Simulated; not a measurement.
What PBEsol and HSE06 cost for Ga3BiP2

The system is a crystal of composition Ga3BiP2. A run at the HSE06 level (6 atoms, 4×4×4 k mesh) took 71 s, on 4 threads of an Arm Neoverse V2. Every run below took under five minutes.

Cell: 6 atoms, space group Imm2, edges of 7.016 Å, angles of 146.5°, 60.1° and 131.7°, 23.53 Å³ per atom. Single points with forces, stress and fields on a grid, computed with an electronic-structure code. Settings: plane waves to 420 eV with PAW; no spin polarisation. Each one ran with 4 threads of an Arm Neoverse V2.

Method  k mesh  Gap (eV)  Pressure (GPa)  Largest force (eV/Å)  Wall time
PBEsol  6×6×6   none      −0.5            0.056                 8.2 s
HSE06   4×4×4   0.53      0.3             0.061                 71 s

No cost ratio is given, since the runs differ in settings.

The HSE06 run was launched with:
    dft run input.yaml --threads 4 --pin off --max-ram 4608MiB --backend cpu --events-out ev --progress --plain --runs-dir out

Each time is the wall time of a single run on a shared host, where other jobs can slow it. The times of the program are those of a development build of December 2026. Gaps are read on the k mesh, which can miss the band edges. The results hold for the settings shown, and need not be converged.
